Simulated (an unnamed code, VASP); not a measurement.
# What PBE and HSE06 cost for TiAs

The system is a crystal of composition TiAs. A run at the HSE06 level (2 atoms, 5×5×4 k mesh) finished in 27 s in the unnamed code, on 2 threads of an AMD EPYC 7R43 (Zen 3).

Cell: 2 atoms, space group Cmmm, edges of 3.039, 3.039 and 3.542 Å, angles of 90°, 90° and 106.1°, 15.71 Å³ per atom. Single points with forces and stress, run with the unnamed code. Settings: no spin polarisation.

| Method | Basis | k mesh | Gap (eV) | Pressure (GPa) | Wall time | Hardware | Notes |
| --- | --- | --- | --- | --- | --- | --- | --- |
| PBE | all-electron LAPW | 5×5×5 | none | 6.5 | 11 s | 1 thread, Intel Xeon at 2.5 GHz (Skylake/Cascade Lake) |  |
| r²SCAN | PAW, 500 eV | 5×5×4 | none | 5.2 | 5.6 s | 2 threads, AMD EPYC 7R43 (Zen 3) | also DOS and fields on a grid |
| HSE06 | PAW, 420 eV | 5×5×4 | none | 2.9 | 27 s | 2 threads, AMD EPYC 7R43 (Zen 3) | also DOS |
| PBE0 | PAW, 420 eV | 5×5×4 | none | 2.8 | 49 s | 2 threads, AMD EPYC 7R43 (Zen 3) | also DOS and fields on a grid |
| r²SCANh | PAW, 500 eV | 5×5×4 | none | 3.8 | 26 s | 2 threads, Intel Xeon at 2.7 GHz |  |

No ratio to PBE is drawn for the higher levels, since the runs differ in hardware and settings.

The cell is the same as above. Single points with forces and stress, run with VASP 6.6.1. Settings: no spin polarisation. Each run used 1 MPI rank on an Intel Xeon.

| Method | Basis | k mesh | Gap (eV) | Pressure (GPa) |
| --- | --- | --- | --- | --- |
| PBE | PAW (As, Ti_sv), 500 eV | 5×5×5 | none | 6.7 |
| r²SCAN | PAW (As, Ti_sv), 550 eV | 5×5×4 | none | 5.6 |
| HSE06 | PAW (As, Ti_sv), 400 eV | 5×5×4 | none | 2.2 |

The HSE06 (unnamed code) run was launched with `dft run input.yaml --threads 2 --pin off --max-ram 5632MiB --backend cpu --events-out ev --progress --plain --runs-dir out`.

Each time is the wall time of a single run on a shared host, where other jobs can slow it. The unnamed code was a development build of December 2026, and later builds may differ in speed. Results belong to these settings; their convergence is not shown here.
